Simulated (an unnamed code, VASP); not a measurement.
# How long does HSE06 take for Ga4P3N?

The system is a crystal of composition Ga4P3N. A run at the HSE06 level (8 atoms, 4×4×2 k mesh) needed 75 s in the unnamed code, on 4 threads of an Arm Neoverse V1.

Cell: 8 atoms, space group P-4m2, edges of 3.705, 3.705 and 10.324 Å, angles of 90°, 17.72 Å³ per atom. Single points with forces, stress and bands on a path, computed with the unnamed code. Settings: no spin polarisation. Hardware for each run: 4 threads of an Arm Neoverse V1.

| Method | Basis | k mesh | Gap (eV) | Pressure (GPa) | Largest force (eV/Å) | Wall time |
| --- | --- | --- | --- | --- | --- | --- |
| PBE | PAW, 420 eV | 8×8×4 | 0.59 | 3.0 | 0.026 | 17 s |
| r²SCAN | PAW, 500 eV | 8×8×4 | 0.91 | 0.0 | 0.009 | 23 s |
| HSE06 | PAW, 420 eV | 4×4×2 | 1.36 | 0.7 | 0.087 | 75 s |
| PBE0 | PAW, 420 eV | 4×4×2 | 2.03 | 0.5 | 0.070 | 82 s |

No ratio to PBE is drawn for r²SCAN, HSE06 or PBE0, since the runs differ in settings.

Starting cell: 8 atoms, space group P-4m2, edges of 3.742, 3.742 and 10.444 Å, angles of 90°, 18.28 Å³ per atom. Relaxation of cell and atoms, computed with VASP 6.6.1. Settings: plane waves to 660 eV with PAW (Ga_d, N, P); a 6×6×2 k mesh; no spin polarisation; r²SCAN. Result: relaxed volume 17.72 Å³/atom, gap 0.91 eV.

r²SCAN includes a first relaxation with PBE.

The HSE06 run was launched with `dft run input.yaml --threads 4 --pin off --max-ram 6451MiB --backend cpu --events-out ev --progress --plain --runs-dir out`.

Each time is the wall time of a single run on a host shared with other jobs, which makes it rough. The unnamed code was a development build of December 2026, and later builds may differ in speed. Gaps are read on the k mesh, which can miss the band edges. Results belong to these settings; their convergence is not shown here.
